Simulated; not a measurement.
# What PBE and PBE0 cost for CoN3O3

CoN3O3 has 7 atoms, and is taken here as neutral and with spin multiplicity 1. A geometry optimisation at the PBE0-D4/def2-SVP level (115 basis functions) needed 66 s, on 1 thread of an Arm Neoverse N1. Every run below took under five minutes.

Neighbour distances at the start: Co–N 1.66 Å, N–O 1.17 Å. Geometry optimisations, computed with an electronic-structure code. Settings: def2-SVP (115 functions).
- PBE-D4: 29 s on 1 thread of an Arm Neoverse V1; energy −1771.58195 hartree, dipole 0.00 D
- HF: 3.9 min on 1 thread of an Arm Neoverse V1; energy −1768.34487 hartree, dipole 4.87 D
- PBE0-D4: 66 s on 1 thread of an Arm Neoverse N1; energy −1771.42288 hartree, dipole 0.00 D

No ratio to PBE-D4 is drawn for PBE0-D4, since the runs differ in hardware.

The PBE0-D4 run was launched with `dft run input.yaml --threads 1 --pin off --max-ram 2560MiB --backend cpu --events-out ev --progress --plain --runs-dir out`.

Times are wall-clock times, each measured once on a host shared with other jobs, which makes it rough. The times of the program are those of a development build of December 2026. Unless noted, its times include a search for a lower state from other starts. The results hold for the settings shown, and need not be converged.
